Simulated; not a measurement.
# GeNH4ClF2: results and run times by method

GeNH4ClF2 has 9 atoms, and is taken here as neutral and with spin multiplicity 1. A geometry optimisation at the r²SCAN/def2-SVP level (112 basis functions) took 23 s, on 4 threads of an Arm Neoverse V2.

Neighbour distances at the start include: Ge–Cl 2.12 Å, Ge–F 1.72 to 1.73 Å, Ge–N 1.86 Å, N–H 1.02 Å. No bond of normal length joins GeNH2ClF2 and H2, which come within 2.03 Å. Geometry optimisation, run with an electronic-structure code. Settings: def2-SVP (112 functions). r²SCAN took 23 s on 4 threads of an Arm Neoverse V2. Result: energy −2793.39894 hartree, dipole 3.03 D.

Neighbour distances at the start include: Ge–Cl 2.14 Å, Ge–F 1.74 to 1.75 Å, Ge–N 1.87 Å, N–H 1.03 Å. No bond of normal length joins GeNH2ClF2 and H2, which come within 2.04 Å. Geometry optimisation, computed with an electronic-structure code. Settings: def2-SVP (112 functions). PBE took 57 s on 2 threads of an Arm Neoverse V1. Result: energy −2792.78093 hartree, dipole 2.93 D.

The r²SCAN run was launched with `dft run input.yaml --threads 4 --pin off --max-ram 5120MiB --backend cpu --events-out ev --progress --plain --runs-dir out`.

Times are wall-clock times, each measured once on a shared host, where other jobs can slow it. The times of the program are those of a development build of December 2026. Unless noted, its times include a search for a lower state from other starts. The results hold for the settings shown, and need not be converged.
